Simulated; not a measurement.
# As3P3 at 6 levels of theory: results, times and hardware

As3P3 has 6 atoms, and is taken here as neutral and with spin multiplicity 1. A run at the CCSD(T)/def2-SVP level (150 basis functions) took 24 s, on 4 threads of an AMD EPYC 7B13 (Zen 3), building on an earlier run. Every run below took under a minute.

Neighbour distances: As–As 2.51 Å, As–P 2.44 Å, P–P 2.27 Å. Single points, computed with an electronic-structure code. Settings: no search from other starts; started from an earlier run. Hardware for each run: 4 threads of an AMD EPYC 7B13 (Zen 3).

| Method | Basis | Energy (hartree) | Correlation energy (hartree) | HOMO–LUMO gap (eV) | Dipole (D) | Wall time | Notes |
| --- | --- | --- | --- | --- | --- | --- | --- |
| PBE-D4 | def2-TZVP (255 functions) | −7730.38875 | – | 1.98 | 0.99 | 4.2 s | also forces |
| B97M-V | def2-TZVP (255 functions) | −7730.30956 | – | 2.39 | – | 13 s |  |
| r²SCAN-D4 | def2-TZVP (255 functions) | −7731.72178 | – | 2.23 | – | 7.5 s |  |
| PBE0-D4 | def2-TZVP (255 functions) | −7730.64245 | – | 3.60 | – | 11 s |  |
| ωB97M-V | def2-TZVP (255 functions) | −7731.38705 | – | 7.26 | – | 19 s |  |
| CCSD(T) | def2-SVP (150 functions) | −7724.78320 | −1.08480 | – | – | 24 s | 42 frozen orbitals |

No ratio to PBE-D4/def2-TZVP is drawn for the higher levels, since the runs differ in settings.

The CCSD(T)/def2-SVP run was launched with `dft run in.yaml --threads 4 --pin off --events-out ev --progress --plain --max-ram 4787MiB`.

Each time is the wall time of a single run on a shared host, where other jobs can slow it. The times of the program are those of a development build of December 2026. Results belong to these settings; their convergence is not shown here.
